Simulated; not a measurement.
# The cost of calculations on Be2TeSe

The system is a crystal of composition Be2TeSe. A run at the G₀W₀@PBE level (4 atoms, 6×6×2 k mesh) finished in 28 min, on 2 threads of an Arm Neoverse V1.

Cell: 4 atoms, space group P3m1, edges of 3.821, 3.821 and 6.302 Å, angles of 90°, 90° and 120°, 19.92 Å³ per atom. Single points, run with an electronic-structure code. Settings: no spin polarisation.
- PBE (plane waves to 420 eV with PAW; 12×12×4 mesh; also forces, stress and bands on a path): 6.9 s on 2 threads of an Arm Neoverse V2; gap 2.20 eV, pressure 0.4 GPa, largest force 0.015 eV/Å
- r²SCAN (plane waves to 500 eV with PAW; 6×6×4 mesh; also forces and stress): 5.1 s on 2 threads of an Arm Neoverse V2; gap 2.65 eV, pressure 0.0 GPa, largest force 0.003 eV/Å
- HSE06 (plane waves to 420 eV with PAW; 6×6×2 mesh; also forces and stress): 32 s on 4 threads of an Arm Neoverse N1; gap 3.01 eV, pressure −0.8 GPa, largest force 0.039 eV/Å
- G₀W₀@HSE06 (plane waves to 420 eV with PAW; 6×6×2 mesh; 299 empty bands; screening to 140 eV; contour deformation): 8.3 min on 2 threads of an Arm Neoverse V1; gap 3.53 eV
- G₀W₀@LDA (plane waves to 420 eV with PAW; 6×6×2 mesh; 299 empty bands; screening to 140 eV; contour deformation): 5.8 min on 2 threads of an Arm Neoverse V1; gap 3.17 eV
- G₀W₀@PBE (plane waves to 420 eV with PAW; 6×6×2 mesh; 550 empty bands; screening to 210 eV; contour deformation): 28 min on 2 threads of an Arm Neoverse V1; gap 3.30 eV

No ratio to PBE is drawn for the higher levels, since the runs differ in hardware or settings. The 3.53 eV of G₀W₀@HSE06 is a quasiparticle gap; its starting point has 3.01 eV.

The G₀W₀@PBE run was launched with `dft run input.yaml --threads 2 --pin off --max-ram 3686MiB --backend cpu --events-out ev --progress --plain --runs-dir out`.

Times are wall-clock times, each measured once on a shared host, where other jobs can slow it. The program was a development build of December 2026, and later builds may differ in speed. Gaps are read on the k mesh, which can miss the band edges. Results belong to these settings; their convergence is not shown here.
